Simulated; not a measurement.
# MgBOCl: results and run times by method

MgBOCl has 4 atoms, and is taken here as neutral and with spin multiplicity 3, which need not be its ground state. A run at the CCSD(T)/def2-TZVPP level (136 basis functions) took 31 s, on 2 threads of an Arm Neoverse V1. Every run below took under a minute.

Neighbour distances include: Mg–Cl 2.61 Å, B–Cl 1.93 Å, Mg–O 1.94 Å, Mg–B 2.57 Å. Single points, computed with an electronic-structure code. Settings: unrestricted. Each one ran with 2 threads of an Arm Neoverse V1.

| Method | Basis | Energy (hartree) | Correlation energy (hartree) | Dipole (D) | Wall time | Notes |
| --- | --- | --- | --- | --- | --- | --- |
| PBE0 | def2-TZVPD (158 functions) | −760.08736 | – | 1.94 | 5.7 s | also forces |
| CCSD(T) | def2-TZVPP (136 functions) | −759.51129 | −0.72140 | – | 31 s | 8 frozen orbitals |

No ratio is drawn from the two times, since the runs differ in settings.

The CCSD(T)/def2-TZVPP run was launched with `dft run input.yaml --threads 2 --pin off --max-ram 4350MiB --events-out events.jsonl --progress --plain --runs-dir runs`.

Times are wall-clock times, each measured once on a host shared with other jobs, which makes it rough. The program was a development build of December 2026, and later builds may differ in speed. Unless noted, its times include a search for a lower state from other starts. Results belong to these settings; their convergence is not shown here.
